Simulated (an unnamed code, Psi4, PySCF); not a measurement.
# SnHOF3 at 13 levels of theory: results, times and hardware

SnHOF3 (SMILES [OH][Sn]([F])([F])[F]) has 6 atoms, and is taken here as neutral and with spin multiplicity 1. A run at the CCSD(T)/def2-TZVPP level (188 basis functions) took 95 s in the unnamed code, on 4 threads of an Arm Neoverse V1.

Neighbour distances: Sn–F 1.88 to 1.89 Å, Sn–O 1.92 Å, O–H 0.96 Å. Single points, run with the unnamed code. Settings: core potential. Hardware for each run: 4 threads of an Arm Neoverse V1.

| Method | Basis | Energy (hartree) | Correlation energy (hartree) | HOMO–LUMO gap (eV) | Dipole (D) | Wall time | Notes |
| --- | --- | --- | --- | --- | --- | --- | --- |
| LDA | def2-TZVPP (188 functions) | −587.16675 | – | 4.45 | – | 0.75 s |  |
| BLYP-D4 | def2-TZVPP (188 functions) | −589.86964 | – | 4.52 | – | 1.4 s |  |
| B97M-V | def2-TZVPP (188 functions) | −589.81122 | – | 5.31 | – | 4.8 s |  |
| r²SCAN-D4 | def2-TZVPP (188 functions) | −589.86662 | – | 5.28 | 2.32 | 2.9 s | also forces |
| HSE06-D4 | def2-TZVPP (188 functions) | −589.56363 | – | 6.67 | – | 1.9 s |  |
| PBE0-D4 | def2-TZVPP (188 functions) | −589.58034 | – | 7.46 | – | 1.8 s |  |
| r²SCAN0-D4 | def2-TZVPP (188 functions) | −589.77833 | – | 7.92 | – | 3.1 s |  |
| B2PLYP | def2-TZVPP (188 functions) | −589.53223 | – | – | – | 3.2 s | 8 frozen orbitals |
| MP2 | def2-QZVPP (340 functions) | −589.03290 | −1.61659 | – | – | 9.0 s | 8 frozen orbitals |
| RPA@PBE | def2-TZVPP (188 functions) | −589.21116 | −1.90484 | – | – | 3.5 s | 8 frozen orbitals |
| CCSD(T) | def2-TZVPP (188 functions) | −588.72917 | −1.33628 | – | – | 95 s | 8 frozen orbitals |

At the same numerical settings on the same kind of machine, B2PLYP/def2-TZVPP took about 2.4 times as long as BLYP-D4/def2-TZVPP, RPA@PBE/def2-TZVPP about 2.6 times and CCSD(T)/def2-TZVPP about 70 times. No ratio to BLYP-D4/def2-TZVPP is drawn for r²SCAN-D4/def2-TZVPP or MP2/def2-QZVPP, since the runs differ in settings.

Neighbour distances: Sn–F 1.88 to 1.89 Å, Sn–O 1.92 Å, O–H 0.96 Å. Single points, run with PySCF 2.14.0. Settings: def2-TZVPP (188 functions); density fitting; core potential. Hardware for each run: 2 threads of an Intel Xeon Platinum 8488C (Sapphire Rapids).

| Method | Energy (hartree) | Correlation energy (hartree) | HOMO–LUMO gap (eV) | Dipole (D) | Notes |
| --- | --- | --- | --- | --- | --- |
| PBE-D4 | −589.58343 | – | 4.60 | 2.27 |  |
| r²SCAN-D4 | −589.86671 | – | 5.28 | 2.31 |  |
| B3LYP-D4 | −590.01470 | – | 6.78 | 2.34 |  |
| B2PLYP | −589.53216 | – | – | – | 8 frozen orbitals |
| MP2 | −588.70066 | −1.30792 | – | – | 8 frozen orbitals |
| CCSD(T) | −588.72919 | −1.33646 | – | – | 8 frozen orbitals |

MP2 gives 98 % of the correlation energy of CCSD(T).

Neighbour distances: Sn–F 1.88 to 1.89 Å, Sn–O 1.92 Å, O–H 0.96 Å. Single points, run with Psi4 1.11. Settings: density fitting; core potential. Each one ran with 2 threads of an Intel Xeon 6975P-C (Granite Rapids).

| Method | Basis | Energy (hartree) | Correlation energy (hartree) | HOMO–LUMO gap (eV) | Dipole (D) | Notes |
| --- | --- | --- | --- | --- | --- | --- |
| PBE-D4 | def2-TZVPP (188 functions) | −589.58341 | – | 4.61 | 2.27 |  |
| r²SCAN-D4 | def2-TZVPP (188 functions) | −589.86686 | – | 5.29 | 2.32 |  |
| B3LYP-D4 | def2-TZVPP (188 functions) | −590.01468 | – | 6.78 | 2.34 |  |
| MP2 | def2-QZVPP (340 functions) | −589.03226 | −1.61618 | – | – | 8 frozen orbitals; density fitting for correlation |
| CCSD(T) | def2-TZVPP (188 functions) | −588.72969 | −1.33697 | – | – | 8 frozen orbitals; density fitting for correlation |

No ratio to PBE-D4/def2-TZVPP is drawn for the higher levels, since the runs differ in settings.

The CCSD(T)/def2-TZVPP (unnamed code) run was launched with `dft run in.yaml --threads 4 --pin off --events-out ev --progress --plain --max-ram 10444MiB`.

Each time is the wall time of a single run on a host shared with other jobs, which makes it rough. The unnamed code was a development build of December 2026, and later builds may differ in speed. Unless noted, its times include a search for a lower state from other starts. Results belong to these settings; their convergence is not shown here.
